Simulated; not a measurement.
# AlPCl3F3 at 4 levels of theory: results, times and hardware

AlPCl3F3 has 8 atoms, and is taken here with a charge of +1 and with spin multiplicity 2. A run at the CCSD(T)/def2-SVP level (132 basis functions) took 76 s, on 4 threads of an Intel Xeon at 2.7 GHz, building on an earlier run.

Neighbour distances: Al–Cl 2.11 Å, Al–P 2.51 Å, P–F 1.59 Å. Single points, computed with an electronic-structure code. Settings: unrestricted; no search from other starts. Each one ran with 4 threads of an Intel Xeon at 2.7 GHz.

| Method | Basis | Energy (hartree) | Correlation energy (hartree) | Wall time | Notes |
| --- | --- | --- | --- | --- | --- |
| PBE-D4 | def2-TZVP (278 functions) | −2262.93971 | – | 14 s | started from an earlier run |
| PBE0-D4 | def2-TZVP (278 functions) | −2263.07047 | – | 74 s |  |
| ωB97M-V | def2-TZVP (278 functions) | −2263.86866 | – | 52 s | started from an earlier run |
| CCSD(T) | def2-SVP (132 functions) | −2259.69497 | −1.18872 | 76 s | 28 frozen orbitals; started from an earlier run |

No ratio to PBE-D4/def2-TZVP is drawn for PBE0-D4/def2-TZVP, ωB97M-V/def2-TZVP or CCSD(T)/def2-SVP, because of different settings or a start from an earlier run. The T1 diagnostic reaches 0.056, so coupled cluster is less dependable here than usual.

The CCSD(T)/def2-SVP run was launched with `dft run in.yaml --threads 4 --pin off --events-out ev --progress --plain --max-ram 4787MiB`.

Times are wall-clock times, each measured once on a host shared with other jobs, which makes it rough. The program was a development build of December 2026, and later builds may differ in speed. The results hold for the settings shown, and need not be converged.
